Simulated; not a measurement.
# What r²SCAN and CCSD(T) cost for C3H3FN2S

C3H3FN2S (SMILES Fc1ccn(S)n1) has 10 atoms, and is taken here as neutral and with spin multiplicity 1. A run at the CCSD(T)/def2-SVP level (117 basis functions) took 23 s, on 2 threads of an Arm Neoverse V2. Every run below took under a minute.

Neighbour distances include: N–S 1.71 Å, C–F 1.32 Å, N–N 1.36 Å, C–N 1.31 to 1.37 Å. Single points, run with an electronic-structure code. Each run used 2 threads of an Arm Neoverse V2.

| Method | Basis | Energy (hartree) | Correlation energy (hartree) | Wall time | Notes |
| --- | --- | --- | --- | --- | --- |
| MP2 | def2-TZVPP (270 functions) | −722.58390 | −1.29018 | 9.9 s | 11 frozen orbitals |
| CCSD(T) | def2-SVP (117 functions) | −721.87126 | −1.09757 | 23 s | 11 frozen orbitals |

No ratio is drawn from the two times, since the runs differ in settings.

Another geometry was used too. Neighbour distances include: N–S 1.71 Å, C–F 1.33 Å, N–N 1.33 Å, C–N 1.32 to 1.35 Å. Single point, computed with an electronic-structure code. Settings: def2-SVP (117 functions); no search from other starts. r²SCAN-D4 took 2.6 s on 2 threads of an Arm Neoverse V2. Result: energy −723.04214 hartree, HOMO–LUMO gap 4.14 eV.

The CCSD(T)/def2-SVP run was launched with `dft run input.yaml --threads 2 --pin off --max-ram 5220MiB --events-out events.jsonl --progress --plain --runs-dir runs`.

Each time is the wall time of a single run on a host shared with other jobs, which makes it rough. The times of the program are those of a development build of December 2026. Unless noted, its times include a search for a lower state from other starts. Results belong to these settings; their convergence is not shown here.
